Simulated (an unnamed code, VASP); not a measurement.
# The cost of calculations on Si63Bi

The system is a supercell of composition Si63Bi. A run at the HSE06 level (64 atoms, 1×1×1 shifted k mesh) needed 21 s in the unnamed code, on one NVIDIA GB200 GPU and 8 threads of an Arm Neoverse V2.

Cell: 64 atoms, edges of 10.866 Å, angles of 90°, 20.04 Å³ per atom. Single points with forces, populations and analysis of states, computed with the unnamed code. Settings: a 1×1×1 shifted k mesh; spin-polarised; symmetry off. Each run used one NVIDIA GB200 GPU and 8 threads of an Arm Neoverse V2.
- r²SCAN (plane waves to 500 eV with PAW): 4.7 s; gap 0.14 eV, largest force 0.068 eV/Å, net moment 1.00 μB
- HSE06 (plane waves to 420 eV with PAW): 21 s; largest force 0.120 eV/Å

No ratio is drawn from the two times, since the runs differ in settings. At one k point in this cell, the results of HSE06 may be off.

Another structure of this composition: 64 atoms, edges of 10.971 Å, angles of 90°, 20.63 Å³ per atom. Single point with forces, stress and populations, run with VASP 6.6.1. Settings: plane waves to 400 eV with PAW (Bi_d, Si); a 1×1×1 k mesh; spin-polarised; total moment held; PBE. Result: pressure 0.9 GPa, largest force 0.007 eV/Å, net moment 1.00 μB.

The HSE06 run was launched with `dft run in.yaml --threads 8 --pin off --max-ram 118750MiB --runs-dir r --events-out ev --progress --plain --backend cuda --devices 0, --max-vram 170GiB`.

Each time is the wall time of a single run on a host shared with other jobs, which makes it rough. Other jobs may have used the GPU too. The times of the unnamed code are those of a development build of December 2026. With spin, its times can include a search for a lower state. Gaps lie between the cell's highest filled and lowest empty level on the k mesh. Results belong to these settings; their convergence is not shown here.
